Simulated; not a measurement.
Al7Sb7: results and run times by method

The system is a slab of composition Al7Sb7. A run at the r²SCAN level (14 atoms, 4×6×1 k mesh) took 88 s, on 4 threads of an Intel Xeon at 2.3 GHz.

Cell: 14 atoms, edges of 6.158, 4.354 and 29.585 Å, angles of 90°. Single points with forces, computed with an electronic-structure code. Settings: no spin polarisation. Each run used 4 threads of an Intel Xeon at 2.3 GHz.

Method  Basis                         k mesh  Gap (eV)  Largest force (eV/Å)  Wall time
PBEsol  PAW (an earlier set), 420 eV  2×4×1   0.45      0.016                 24 s
r²SCAN  PAW (an earlier set), 500 eV  4×6×1   0.76      0.120                 88 s

No ratio is drawn from the two times, since the runs differ in settings.

The r²SCAN run was launched with:
    dft run input.yaml --threads 4 --pin off --max-ram 7168MiB --backend cpu --events-out ev --progress --plain --runs-dir out

Each time is the wall time of a single run on a shared host, where other jobs can slow it. The times of the program are those of a development build of December 2026. Gaps lie between the cell's highest filled and lowest empty level on the k mesh. The results hold for the settings shown, and need not be converged.
